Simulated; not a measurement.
# How long does revPBE0 take for GeSiH4ClF?

GeSiH4ClF (SMILES F[SiH2][GeH2][Cl]) has 8 atoms, and is taken here as neutral and with spin multiplicity 3, which need not be its ground state. A run at the revPBE0/pcseg-2 level (197 basis functions) needed 24 s, on 4 threads of an Arm Neoverse V1. Every run below took under a minute.

Neighbour distances include: Ge–Cl 2.11 Å, Ge–Si 2.35 Å, Si–F 1.61 Å, Ge–H 1.52 Å. Single point, run with an electronic-structure code. Settings: def2-SVP (102 functions); unrestricted; no search from other starts. r²SCAN-D4 took 3.0 s on 2 threads of an Intel Xeon Platinum 8375C (Ice Lake). Result: energy −2928.15383 hartree.

Another geometry was used too. Neighbour distances include: Ge–Cl 2.24 Å, Ge–Si 2.21 Å, Si–F 1.60 Å, Ge–H 1.65 to 1.66 Å. The geometry need not be a minimum. Single point with forces, computed with an electronic-structure code. Settings: pcseg-2 (197 functions); unrestricted. revPBE0 took 24 s on 4 threads of an Arm Neoverse V1. Result: energy −2928.61836 hartree, dipole 1.39 D.

The revPBE0/pcseg-2 run was launched with `dft run in.yaml --threads 4 --pin off --events-out ev --progress --plain --max-ram 10444MiB`.

Each time is the wall time of a single run on a shared host, where other jobs can slow it. The times of the program are those of a development build of December 2026. Unless noted, its times include a search for a lower state from other starts. The results hold for the settings shown, and need not be converged.
